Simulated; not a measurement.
Ga2P2 at 8 levels of theory: results, times and hardware

Ga2P2 has 4 atoms, and is taken here with a charge of −1 and with spin multiplicity 4, which need not be its ground state. A run at the CCSD(T)/def2-SVPD level (124 basis functions) finished in 13 s, on 4 threads of an Arm Neoverse V2, building on an earlier run.

Neighbour distances: Ga–Ga 2.67 Å, Ga–P 2.36 Å. Single points, run with an electronic-structure code. Settings: unrestricted; no search from other starts. Hardware for each run: 4 threads of an Arm Neoverse V2.

Method     Basis                       Energy (hartree)  Correlation energy (hartree)  Wall time  Notes
PBE-D4     def2-TZVPD (194 functions)  −4531.61283       –                             3.6 s      started from an earlier run
r²SCAN-D4  def2-TZVPD (194 functions)  −4532.42439       –                             12 s       started from an earlier run
HF         STO-3G (54 functions)       −4475.83120       –                             1.4 s
B3LYP-D4   def2-TZVPD (194 functions)  −4532.62724       –                             8.0 s      started from an earlier run
PBE0-D4    def2-TZVPD (194 functions)  −4531.73362       –                             8.0 s      started from an earlier run
PBE-QIDH   def2-TZVPD (194 functions)  −4530.86661       –                             14 s       28 frozen orbitals; started from an earlier run
MP2        def2-TZVPD (194 functions)  −4528.72141       −0.68970                      7.0 s      28 frozen orbitals; started from an earlier run
CCSD(T)    def2-SVPD (124 functions)   −4527.97978       −0.67111                      13 s       28 frozen orbitals; started from an earlier run

No ratio to PBE-D4/def2-TZVPD is drawn for the higher levels, because of different settings or a start from an earlier run. The highest filled level lies above zero in at least one run, where the extra charge is then held only by the finite basis. ⟨S²⟩ of the unrestricted determinant reaches 4.76, against 3.75 for a pure spin state.

The CCSD(T)/def2-SVPD run was launched with:
    dft run in.yaml --threads 4 --pin off --events-out ev --progress --plain --max-ram 4787MiB

Each time is the wall time of a single run on a shared host, where other jobs can slow it. The times of the program are those of a development build of December 2026. Results belong to these settings; their convergence is not shown here.
